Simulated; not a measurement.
GePH6O: results and run times by method

GePH6O (SMILES [PH3+][O][GeH3]) has 9 atoms, and is taken here with a charge of +1 and with spin multiplicity 1. A run at the CCSD(T)/def2-TZVP level (152 basis functions) needed 33 s, on 2 threads of an AMD EPYC 7R43 (Zen 3). Every run below took under a minute.

Neighbour distances: Ge–O 1.89 Å, P–O 1.54 Å, Ge–H 1.52 Å, P–H 1.41 Å. Single points, computed with an electronic-structure code. Each run used 2 threads of an AMD EPYC 7R43 (Zen 3).

Method   Basis                       Energy (hartree)  Correlation energy (hartree)  HOMO–LUMO gap (eV)  Wall time  Notes
PBE0     def2-TZVPD (191 functions)  −2496.50923       –                             8.04                6.3 s      also forces
CCSD(T)  def2-TZVP (152 functions)   −2494.98376       −0.68119                      –                   33 s       15 frozen orbitals

No cost ratio is given, since the runs differ in settings.

Another geometry was used too. Neighbour distances: Ge–O 1.97 Å, P–O 1.52 Å, Ge–H 1.49 to 1.50 Å, P–H 1.38 Å. Single point, run with an electronic-structure code. Settings: def2-SVP (94 functions); no search from other starts. r²SCAN-D4 took 1.7 s on 2 threads of an AMD EPYC 7R43 (Zen 3). Result: energy −2496.42122 hartree, HOMO–LUMO gap 6.63 eV.

The CCSD(T)/def2-TZVP run was launched with:
    dft run input.yaml --threads 2 --pin off --max-ram 4350MiB --events-out events.jsonl --progress --plain --runs-dir runs

Times are wall-clock times, each measured once on a host shared with other jobs, which makes it rough. The times of the program are those of a development build of December 2026. Unless noted, its times include a search for a lower state from other starts. The results hold for the settings shown, and need not be converged.
